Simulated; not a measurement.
# The cost of calculations on C2H4MgSi

C2H4MgSi has 8 atoms, and is taken here as neutral and with spin multiplicity 1. A run at the CCSD(T)/def2-TZVPP level (192 basis functions) finished in 55 s, on 2 threads of an Intel Xeon Platinum 8175M (Skylake).

Neighbour distances include: Mg–Si 2.49 Å, Si–C 1.91 Å, Mg–C 2.06 to 2.49 Å, C–C 1.35 Å. Single points, run with an electronic-structure code. Settings: def2-TZVPP (192 functions). Each run used 2 threads of an Intel Xeon Platinum 8175M (Skylake).
- PBE-D4: 2.9 s; energy −567.77737 hartree
- r²SCAN-D4: 5.0 s; energy −568.04867 hartree
- B3LYP-D4: 3.9 s; energy −568.20558 hartree
- PBE0-D4: 4.0 s; energy −567.82828 hartree, HOMO–LUMO gap 4.02 eV
- ωB97M-V: 11 s; energy −568.07486 hartree
- CCSD(T) (8 frozen orbitals): 55 s; energy −567.26546 hartree, correlation energy −0.70800 hartree

On like hardware and at like settings, r²SCAN-D4 took about 1.7 times as long as PBE-D4, ωB97M-V about 3.7 times and CCSD(T) about 19 times.

The CCSD(T) run was launched with `dft run in.yaml --threads 2 --pin off --events-out ev --progress --plain --max-ram 4352MiB`.

Times are wall-clock times, each measured once on a host shared with other jobs, which makes it rough. The program was a development build of December 2026, and later builds may differ in speed. Unless noted, its times include a search for a lower state from other starts. Results belong to these settings; their convergence is not shown here.
